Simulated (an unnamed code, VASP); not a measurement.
# Mg5Cd3O8 at 2 levels of theory: results, times and hardware

The system is a periodic cell of composition Mg5Cd3O8. A run at the HSE06+SOC level (128 atoms, 1×1×1 k mesh) finished in 8.4 min in the unnamed code, on one NVIDIA GB200 GPU and 8 threads of an Arm Neoverse V2.

Cell: 128 atoms, space group P1, edges of 12.510 Å, angles of 60°, 10.82 Å³ per atom. Single point with forces, populations and analysis of states, computed with the unnamed code. Settings: plane waves to 420 eV with PAW; a 1×1×1 k mesh; noncollinear spin. HSE06+SOC took 8.4 min on one NVIDIA GB200 GPU and 8 threads of an Arm Neoverse V2. Result: gap 2.97 eV, largest force 0.165 eV/Å.

The cell is the same as above. Single point with forces and stress, run with VASP 6.6.1. Settings: plane waves to 700 eV with PAW (Cd, Mg, O); a 1×1×1 shifted k mesh; no spin polarisation; symmetry off; PBEsol with 4 MPI ranks on an AMD EPYC 7R43 (Zen 3). Result: gap 2.42 eV, pressure 0.4 GPa, largest force 0.121 eV/Å.

A busy host probably lengthened the run of PBEsol.

The HSE06+SOC run was launched with `dft run in.yaml --threads 8 --pin off --max-ram 118750MiB --runs-dir r --events-out ev --progress --plain --backend cuda --devices 0, --max-vram 170GiB`.

Each time is the wall time of a single run on a host shared with other jobs, which makes it rough. Other jobs may have used the GPU too. The times of the unnamed code are those of a development build of December 2026. With spin, its times can include a search for a lower state. Gaps are read on the k mesh, which can miss the band edges. Results belong to these settings; their convergence is not shown here.
